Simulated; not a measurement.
# How long does r²SCANh take for CH4BClS?

CH4BClS (SMILES CB(S)Cl) has 8 atoms, and is taken here as neutral and with spin multiplicity 1. A geometry optimisation at the r²SCANh/6-31G level (52 basis functions) took 30 s, on 1 thread of an Intel Xeon 6975P-C (Granite Rapids).

Neighbour distances at the start include: B–Cl 1.78 Å, B–S 1.86 Å, B–C 1.55 Å, S–H 1.37 Å. Geometry optimisations, computed with an electronic-structure code.
- BLYP (def2-SVP, 84 functions): 16 s on 1 thread of an AMD EPYC 9R45 (Zen 5); energy −923.46547 hartree, dipole 1.92 D
- r²SCANh (6-31G, 52 functions; no search from other starts): 30 s on 1 thread of an Intel Xeon 6975P-C (Granite Rapids); energy −923.63336 hartree, dipole 3.14 D

No ratio is drawn from the two times, since the runs differ in hardware and settings.

The r²SCANh/6-31G run was launched with `dft run input.yaml --threads 1 --pin off --max-ram 2048MiB --backend cpu --events-out ev --progress --plain --runs-dir out`.

Times are wall-clock times, each measured once on a shared host, where other jobs can slow it. The program was a development build of December 2026, and later builds may differ in speed. Unless noted, its times include a search for a lower state from other starts. Results belong to these settings; their convergence is not shown here.
